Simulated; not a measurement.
# SrTlF3: results and run times by method

The system is a crystal of composition SrTlF3. A run at the r²SCAN level (10 atoms, 6×6×4 k mesh) finished in 1.9 min, on 4 threads of an Intel Xeon Platinum 8488C (Sapphire Rapids).

Cell: 10 atoms, space group Pc, edges of 4.819, 4.805 and 9.661 Å, angles of 90°, 91° and 90°, 22.36 Å³ per atom. Single points with forces and stress, run with an electronic-structure code. Settings: no spin polarisation. Each run used 4 threads of an Intel Xeon Platinum 8488C (Sapphire Rapids).

| Method | Basis | k mesh | Gap (eV) | Pressure (GPa) | Largest force (eV/Å) | Wall time | Notes |
| --- | --- | --- | --- | --- | --- | --- | --- |
| PBE | PAW, 420 eV | 4×4×2 | 4.48 | 0.0 | 0.005 | 4.8 s |  |
| r²SCAN | PAW, 500 eV | 6×6×4 | 4.89 | −1.8 | 0.176 | 1.9 min | also bands on a path, DOS, Bader charges, populations and fields on a grid |

No ratio is drawn from the two times, since the runs differ in settings.

The r²SCAN run was launched with `dft run input.yaml --threads 4 --pin off --max-ram 8192MiB --backend cpu --events-out ev --progress --plain --runs-dir out`.

Times are wall-clock times, each measured once on a shared host, where other jobs can slow it. The times of the program are those of a development build of December 2026. Gaps are read on the k mesh, which can miss the band edges. The results hold for the settings shown, and need not be converged.
